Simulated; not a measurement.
# CH5FOSn: results and run times by method

CH5FOSn has 9 atoms, and is taken here as neutral and with spin multiplicity 1. A run at the r²SCAN-D4/def2-SVP level (93 basis functions) took 7.0 s, on 1 thread of an AMD EPYC (Zen 3).

Neighbour distances include: Sn–O 2.56 Å, C–F 1.36 Å, C–O 1.38 Å, Sn–H 1.81 to 1.82 Å. Single points, computed with an electronic-structure code. Each one ran with 1 thread of an AMD EPYC (Zen 3).

| Method | Basis | Energy (hartree) | Wall time | Notes |
| --- | --- | --- | --- | --- |
| r²SCAN-D4 | def2-SVP (93 functions) | −430.24183 | 7.0 s | no search from other starts; core potential |
| HF | STO-3G (47 functions) | −6175.40112 | 2.0 s |  |

No cost ratio is given, since the runs differ in settings.

The r²SCAN-D4/def2-SVP run was launched with `dft run input.yaml --threads 1 --pin off --max-ram 2610MiB --events-out events.jsonl --progress --plain --runs-dir runs`.

Times are wall-clock times, each measured once on a host shared with other jobs, which makes it rough. The program was a development build of December 2026, and later builds may differ in speed. Unless noted, its times include a search for a lower state from other starts. The results hold for the settings shown, and need not be converged.
